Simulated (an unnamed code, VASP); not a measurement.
# The cost of calculations on B4Sb3P

The system is a crystal of composition B4Sb3P. A run at the HSE06 level (8 atoms, 4×4×4 k mesh) took 2.2 min in the unnamed code, on 4 threads of an Arm Neoverse V1.

Cell: 8 atoms, space group I-42m, edges of 6.194 Å, angles of 131.7°, 131.7° and 70.7°, 16.23 Å³ per atom. Single points with forces, stress and bands on a path, run with the unnamed code. Settings: no spin polarisation. Each one ran with 4 threads of an Arm Neoverse V1.

| Method | Basis | k mesh | Gap (eV) | Pressure (GPa) | Largest force (eV/Å) | Wall time | Notes |
| --- | --- | --- | --- | --- | --- | --- | --- |
| PBE | PAW, 420 eV | 8×8×8 | 0.75 | 1.3 | 0.065 | 16 s | also fields on a grid |
| r²SCAN | PAW, 500 eV | 8×8×8 | 0.88 | 0.0 | 0.001 | 21 s | also fields on a grid |
| HSE06 | PAW, 420 eV | 4×4×4 | 1.32 | −1.5 | 0.048 | 2.2 min |  |
| PBE0 | PAW, 420 eV | 4×4×4 | 1.98 | −1.6 | 0.059 | 2.3 min |  |

No ratio to PBE is drawn for r²SCAN, HSE06 or PBE0, since the runs differ in settings.

Starting cell: 8 atoms, space group I-42m, edges of 6.218 Å, angles of 131.7°, 131.7° and 70.7°, 16.42 Å³ per atom. Relaxation of cell and atoms, computed with VASP 6.6.1. Settings: plane waves to 550 eV with PAW (B, P, Sb); a 6×6×6 k mesh; no spin polarisation; r²SCAN. Result: relaxed volume 16.27 Å³/atom, gap 0.88 eV.

r²SCAN includes a first relaxation with PBE.

The HSE06 run was launched with `dft run input.yaml --threads 4 --pin off --max-ram 6451MiB --backend cpu --events-out ev --progress --plain --runs-dir out`.

Each time is the wall time of a single run on a host shared with other jobs, which makes it rough. The times of the unnamed code are those of a development build of December 2026. Gaps are read on the k mesh, which can miss the band edges. The results hold for the settings shown, and need not be converged.
